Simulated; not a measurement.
How long does r²SCAN take for CH4NNaO?

CH4NNaO has 8 atoms, and is taken here as neutral and with spin multiplicity 1. A run at the r²SCAN-D4/def2-SVP level (77 basis functions) finished in 2.0 s, on 1 thread of an Arm Neoverse V1.

Neighbour distances include: Na–O 2.63 Å, Na–N 2.44 Å, Na–C 2.92 Å, C–O 1.33 Å. Single points, computed with an electronic-structure code. Each run used 1 thread of an Arm Neoverse V1.

Method     Basis                    Energy (hartree)  Wall time  Notes
r²SCAN-D4  def2-SVP (77 functions)  −332.41244        2.0 s      no search from other starts
HF         STO-3G (28 functions)    −327.01097        0.14 s

No cost ratio is given, since the runs differ in settings.

The r²SCAN-D4/def2-SVP run was launched with:
    dft run input.yaml --threads 1 --pin off --max-ram 2610MiB --events-out events.jsonl --progress --plain --runs-dir runs

Times are wall-clock times, each measured once on a shared host, where other jobs can slow it. The times of the program are those of a development build of December 2026. Unless noted, its times include a search for a lower state from other starts. Results belong to these settings; their convergence is not shown here.
